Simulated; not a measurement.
# Timings for CHFMgSi: r²SCAN and PBE0

CHFMgSi (SMILES [F][Mg-]1[CH]=[Si+]1) has 5 atoms, and is taken here as neutral and with spin multiplicity 3, which need not be its ground state. A run at the PBE0/def2-TZVPD level (164 basis functions) needed 35 s, on 1 thread of an Arm Neoverse V1. Every run below took under a minute.

Neighbour distances include: Mg–Si 2.77 Å, Mg–F 1.76 Å, Si–C 1.67 Å, Mg–C 2.14 Å. Single point, run with an electronic-structure code. Settings: def2-TZVPD (164 functions); unrestricted. PBE0 took 35 s on 1 thread of an Arm Neoverse V1. Result: energy −627.72565 hartree.

Another geometry was used too. Neighbour distances include: Mg–Si 2.66 Å, Mg–F 1.75 Å, Si–C 1.74 Å, Mg–C 2.08 Å. Single point, run with an electronic-structure code. Settings: def2-SVP (69 functions); unrestricted; no search from other starts. r²SCAN-D4 took 8.1 s on 1 thread of an Arm Neoverse V1. Result: energy −627.62688 hartree.

The PBE0/def2-TZVPD run was launched with `dft run input.yaml --threads 1 --pin off --max-ram 2610MiB --events-out events.jsonl --progress --plain --runs-dir runs`.

Each time is the wall time of a single run on a host shared with other jobs, which makes it rough. The program was a development build of December 2026, and later builds may differ in speed. Unless noted, its times include a search for a lower state from other starts. Results belong to these settings; their convergence is not shown here.
